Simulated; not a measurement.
# The cost of calculations on WIn2Se3

The system is a crystal of composition WIn2Se3. A run at the r²SCAN level (6 atoms, 12×12×2 k mesh) took 48 s, on 1 thread of an Intel Xeon at 2.7 GHz. Every run below took under five minutes.

Cell: 6 atoms, space group P-6m2, edges of 3.480, 3.480 and 15.471 Å, angles of 90°, 90° and 120°, 27.05 Å³ per atom. Single points with forces and stress, run with an electronic-structure code. Settings: a 12×12×2 k mesh; no spin polarisation. Hardware for each run: 1 thread of an Intel Xeon at 2.7 GHz.
- PBE (plane waves to 420 eV with PAW; also bands on a path, DOS, Bader charges and populations): 2.7 min; no gap, pressure 0.0 GPa, largest force 0.002 eV/Å
- r²SCAN (plane waves to 500 eV with PAW): 48 s; no gap, pressure −1.4 GPa, largest force 0.265 eV/Å

No ratio is drawn from the two times, since the runs differ in settings.

The r²SCAN run was launched with `dft run input.yaml --threads 1 --pin off --max-ram 2560MiB --backend cpu --events-out ev --progress --plain --runs-dir out`.

Each time is the wall time of a single run on a host shared with other jobs, which makes it rough. The times of the program are those of a development build of December 2026. The results hold for the settings shown, and need not be converged.
